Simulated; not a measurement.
Nb7: results and run times by method

Nb7 has 7 atoms, and is taken here with a charge of +1 and with spin multiplicity 1. A run at the RPA@PBE/def2-TZVP level (280 basis functions) needed 1.7 min, on 4 threads of an Arm Neoverse V1, building on an earlier run. Every run below took under five minutes.

Neighbour distances: Nb–Nb 2.33 to 3.97 Å. Single points, run with an electronic-structure code. Settings: no search from other starts. Hardware for each run: 4 threads of an Arm Neoverse V1.

Method        Basis                      Energy (hartree)  Correlation energy (hartree)  HOMO–LUMO gap (eV)  Wall time  Notes
BLYP-D4       def2-TZVP (280 functions)  −398.45756        –                             0.29                14 s       core potential; started from an earlier run
PBE-D4        def2-TZVP (280 functions)  −398.82605        –                             0.30                13 s       core potential; started from an earlier run; also forces
r²SCAN-D4     def2-TZVP (280 functions)  −398.77075        –                             0.36                25 s       core potential; started from an earlier run
HF            STO-3G (189 functions)     −26011.70462      –                             6.24                37 s
CAM-B3LYP-D4  def2-TZVP (280 functions)  −398.01910        –                             3.12                37 s       core potential; started from an earlier run
PBE0-D4       def2-TZVP (280 functions)  −398.44453        –                             1.44                22 s       core potential; started from an earlier run
B2PLYP        def2-TZVP (280 functions)  −398.05277        –                             –                   41 s       no frozen orbitals; core potential; started from an earlier run
MP2           def2-TZVP (280 functions)  −397.41022        −3.59936                      –                   1.8 min    no frozen orbitals; core potential; started from an earlier run
RPA@PBE       def2-TZVP (280 functions)  −397.73536        −4.08444                      –                   1.7 min    no frozen orbitals; core potential; started from an earlier run

No ratio to PBE-D4/def2-TZVP is drawn for the higher levels, since the runs differ in settings.

The RPA@PBE/def2-TZVP run was launched with:
    dft run in.yaml --threads 4 --pin off --events-out ev --progress --plain --max-ram 4787MiB

Each time is the wall time of a single run on a host shared with other jobs, which makes it rough. The program was a development build of December 2026, and later builds may differ in speed. The results hold for the settings shown, and need not be converged.
